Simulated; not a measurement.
# How long does CCSD(T) take for C2H5AlSi?

C2H5AlSi (SMILES [AlH2][C]1=[SiH]C1) has 9 atoms, and is taken here as neutral and with spin multiplicity 1. A run at the CCSD(T)/def2-TZVPP level (216 basis functions) took 36 s, on 2 threads of an Intel Xeon 6975P-C (Granite Rapids). Every run below took under a minute.

Neighbour distances include: Si–C 1.69 to 1.83 Å, Al–C 1.90 Å, C–C 1.60 Å, Si–H 1.48 Å. Single points, run with an electronic-structure code. Settings: def2-TZVPP (216 functions). Each one ran with 2 threads of an Intel Xeon 6975P-C (Granite Rapids).
- PBE-D4: 1.7 s; energy −610.65753 hartree
- r²SCAN-D4: 3.8 s; energy −610.94246 hartree
- B3LYP-D4: 3.1 s; energy −611.10455 hartree
- PBE0-D4: 3.2 s; energy −610.71291 hartree, HOMO–LUMO gap 4.30 eV
- ωB97M-V: 8.0 s; energy −610.96270 hartree
- CCSD(T) (12 frozen orbitals): 36 s; energy −609.98327 hartree, correlation energy −0.59426 hartree

With matching settings and hardware, r²SCAN-D4 took about 2.2 times as long as PBE-D4, ωB97M-V about 4.7 times and CCSD(T) about 21 times.

The CCSD(T) run was launched with `dft run in.yaml --threads 2 --pin off --events-out ev --progress --plain --max-ram 4352MiB`.

Each time is the wall time of a single run on a host shared with other jobs, which makes it rough. The times of the program are those of a development build of December 2026. Unless noted, its times include a search for a lower state from other starts. The results hold for the settings shown, and need not be converged.
